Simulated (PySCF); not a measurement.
# How long does PBE0 take for C6H10OSi?

C6H10OSi (SMILES CCc1coc([SiH3])c1) has 18 atoms, and is taken here as neutral and with spin multiplicity 1. An NMR calculation at the PBE0/pcSseg-1 level (193 basis functions) took 44 s in PySCF, on 1 thread of an Arm Neoverse N1. Every run below took under five minutes.

Neighbour distances include: Si–C 1.87 Å, C–O 1.34 to 1.36 Å, C–C 1.37 to 1.53 Å, Si–H 1.46 Å. NMR calculations, computed with PySCF 2.14.0 (with in-house routines). Settings: pcSseg-1 (193 functions); density fitting. Each run used 1 thread of an Arm Neoverse N1.

| Method | Mean C shielding (ppm) | Mean H shielding (ppm) | HOMO–LUMO gap (eV) | Wall time | Notes |
| --- | --- | --- | --- | --- | --- |
| PBE0 | 84.1 | 28.04 | 6.40 | 44 s |  |
| ωB97X-D | 83.5 | 28.19 | 9.95 | 60 s | also field gradients |

No ratio is drawn from the two times, since the runs differ in settings.

Times are wall-clock times, each measured once on a shared host, where other jobs can slow it. The results hold for the settings shown, and need not be converged.
